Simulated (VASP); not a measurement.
# Tl3Cl3: results and run times by method

The system is a slab of composition Tl3Cl3. A run at the r²SCAN level (6 atoms, 7×7×1 k mesh) finished in 5.8 min in VASP, with 1 MPI rank on an Intel Xeon 6975P-C (Granite Rapids).

Cell: 6 atoms, edges of 3.837, 3.837 and 24.593 Å, angles of 90°. Single point with forces and stress, run with VASP 6.6.1. Settings: plane waves to 440 eV with PAW (Cl, Tl_d); a 7×7×1 k mesh; no spin polarisation. r²SCAN took 5.8 min with 1 MPI rank on an Intel Xeon 6975P-C (Granite Rapids). Result: no gap, largest force 0.007 eV/Å.

The time of r²SCAN includes a first step with PBE, which took 88 s.

Another structure of this composition: 6 atoms, edges of 3.834, 3.834 and 26.585 Å, angles of 90°. Single point with forces and stress, run with VASP 6.6.1. Settings: plane waves to 400 eV with PAW (Cl, Tl_d); a 7×7×1 k mesh; no spin polarisation. PBE took 5.3 min with 1 MPI rank on an Intel Xeon. Result: no gap, largest force 1.777 eV/Å.

The forces show that the atoms are well away from equilibrium.

Each step of the r²SCAN run was launched with `mpirun -np 1 vasp_std > vasp.out`.

Times are wall-clock times, each measured once on a shared host, where other jobs can slow it. The results hold for the settings shown, and need not be converged.
